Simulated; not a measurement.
# What PBE and r²SCAN cost for LiFeF4

The system is a periodic cell of composition LiFeF4. A run at the r²SCAN level (6 atoms, 12×8×8 k mesh) needed 48 s, on 1 thread of an Intel Xeon Platinum 8581C (Emerald Rapids). Every run below took under ten minutes.

Cell: 6 atoms, edges of 3.036, 4.585 and 4.585 Å, angles of 87.8°, 90° and 90°, 10.63 Å³ per atom. Single points with forces and stress, run with an electronic-structure code.

| Method | Basis | k mesh | Gap (eV) | Pressure (GPa) | Largest force (eV/Å) | Net moment (μB) | Wall time | Hardware | Notes |
| --- | --- | --- | --- | --- | --- | --- | --- | --- | --- |
| PBE | PAW, 420 eV | 14×10×10 | 0.59 | 5.9 | 0.245 | 5.00 | 7.8 min | 2 threads, Arm Neoverse N1 | spin-polarised; also populations and analysis of states |
| PBEsol | PAW, 420 eV | 8×6×6 | 0.53 | 1.4 | 0.141 | 5.00 | 81 s | 2 threads, Arm Neoverse N1 | spin-polarised; also Bader charges, populations and fields on a grid |
| r²SCAN | PAW, 500 eV | 12×8×8 | none | −12.2 | 1.598 | – | 48 s | 1 thread, Intel Xeon Platinum 8581C (Emerald Rapids) | no spin polarisation |

No ratio to PBE is drawn for r²SCAN, since the runs differ in hardware and settings.

The r²SCAN run was launched with `dft run input.yaml --threads 1 --pin off --max-ram 2560MiB --backend cpu --events-out ev --progress --plain --runs-dir out`.

Each time is the wall time of a single run on a shared host, where other jobs can slow it. The times of the program are those of a development build of December 2026. With spin, its times can include a search for a lower state. Gaps are read on the k mesh, which can miss the band edges. Results belong to these settings; their convergence is not shown here.
